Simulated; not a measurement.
# The cost of calculations on CH3F2NO

CH3F2NO (SMILES NC(O)(F)F) has 8 atoms, and is taken here as neutral and with spin multiplicity 1. A run at the CCSD(T)/def2-TZVPP level (197 basis functions) finished in 2.2 min, on 2 threads of an Arm Neoverse V1. Every run below took under five minutes.

Neighbour distances include: C–F 1.36 Å, C–O 1.37 Å, C–N 1.40 Å, O–H 0.97 Å. Single points, run with an electronic-structure code. Each run used 2 threads of an Arm Neoverse V1.

| Method | Basis | Energy (hartree) | Correlation energy (hartree) | HOMO–LUMO gap (eV) | Dipole (D) | Wall time | Notes |
| --- | --- | --- | --- | --- | --- | --- | --- |
| BLYP-D4 | def2-TZVPP (197 functions) | −369.70657 | – | 6.74 | – | 2.4 s |  |
| revPBE-D4 | def2-TZVPP (197 functions) | −369.65082 | – | 6.92 | – | 2.2 s |  |
| B97M-V | def2-TZVPP (197 functions) | −369.65309 | – | 7.75 | – | 8.5 s |  |
| r²SCAN-D4 | def2-TZVPP (197 functions) | −369.59209 | – | 8.14 | 1.91 | 5.0 s | also forces |
| HSE06-D4 | def2-TZVPP (197 functions) | −369.37170 | – | 8.66 | – | 3.2 s |  |
| PBE0-D4 | def2-TZVPP (197 functions) | −369.38786 | – | 9.44 | – | 3.0 s |  |
| r²SCANh-D4 | def2-TZVPP (197 functions) | −369.57150 | – | 9.00 | – | 5.5 s |  |
| B2PLYP | def2-TZVPP (197 functions) | −369.52937 | – | – | – | 5.5 s | 5 frozen orbitals |
| MP2 | def2-QZVPP (375 functions) | −369.20820 | −1.20198 | – | – | 20 s | 5 frozen orbitals |
| RPA@PBE | def2-TZVPP (197 functions) | −369.60742 | −1.67737 | – | – | 5.5 s | 5 frozen orbitals |
| CCSD(T) | def2-TZVPP (197 functions) | −369.14786 | −1.15783 | – | – | 2.2 min | 5 frozen orbitals |

With matching settings and hardware, B2PLYP/def2-TZVPP took about 2.3 times as long as BLYP-D4/def2-TZVPP, RPA@PBE/def2-TZVPP about 2.3 times and CCSD(T)/def2-TZVPP about 55 times. No ratio to BLYP-D4/def2-TZVPP is drawn for r²SCAN-D4/def2-TZVPP or MP2/def2-QZVPP, since the runs differ in settings.

The CCSD(T)/def2-TZVPP run was launched with `dft run in.yaml --threads 2 --pin off --events-out ev --progress --plain --max-ram 4352MiB`.

Times are wall-clock times, each measured once on a shared host, where other jobs can slow it. The program was a development build of December 2026, and later builds may differ in speed. Unless noted, its times include a search for a lower state from other starts. Results belong to these settings; their convergence is not shown here.
